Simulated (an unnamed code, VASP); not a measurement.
# Timings for Si64C: HSE06 and more

The system is a supercell of composition Si64C with a charge of +2 per cell. A run at the HSE06 level (65 atoms, 1×1×1 shifted k mesh) needed 30 s in the unnamed code, on one NVIDIA H100 GPU and 2 threads of an AMD EPYC 7R13 (Zen 3).

Cell: 65 atoms, edges of 10.866 Å, angles of 90°, 19.74 Å³ per atom. Single points with forces, populations and analysis of states, computed with the unnamed code. Settings: a 1×1×1 shifted k mesh; no spin polarisation; symmetry off. Hardware for each run: one NVIDIA H100 GPU and 2 threads of an AMD EPYC 7R13 (Zen 3).

| Method | Basis | Gap (eV) | Largest force (eV/Å) | Wall time |
| --- | --- | --- | --- | --- |
| r²SCAN | PAW, 500 eV | 0.31 | 0.453 | 8.4 s |
| HSE06 | PAW, 420 eV | – | 0.684 | 30 s |

No cost ratio is given, since the runs differ in settings. At one k point in this cell, the results of HSE06 may be off.

The cell is the same as above. Single points with forces, stress and populations, computed with VASP 6.6.1. Settings: plane waves to 520 eV with PAW (C, Si); a 1×1×1 shifted k mesh; spin-polarised; symmetry off. Each run used one NVIDIA H100 GPU and 1 MPI rank on an AMD EPYC 7R13 (Zen 3).

| Method | Largest force (eV/Å) |
| --- | --- |
| PBEsol | 0.329 |
| r²SCAN | 0.559 |

The HSE06 run was launched with `dft run in.yaml --threads 2 --pin off --max-ram 20900MiB --runs-dir r --events-out ev --progress --plain --backend cuda --devices 0, --max-vram 18GiB`.

Times are wall-clock times, each measured once on a shared host, where other jobs can slow it. Other jobs may have used the GPU too. The unnamed code was a development build of December 2026, and later builds may differ in speed. Gaps lie between the cell's highest filled and lowest empty level on the k mesh. Results belong to these settings; their convergence is not shown here.
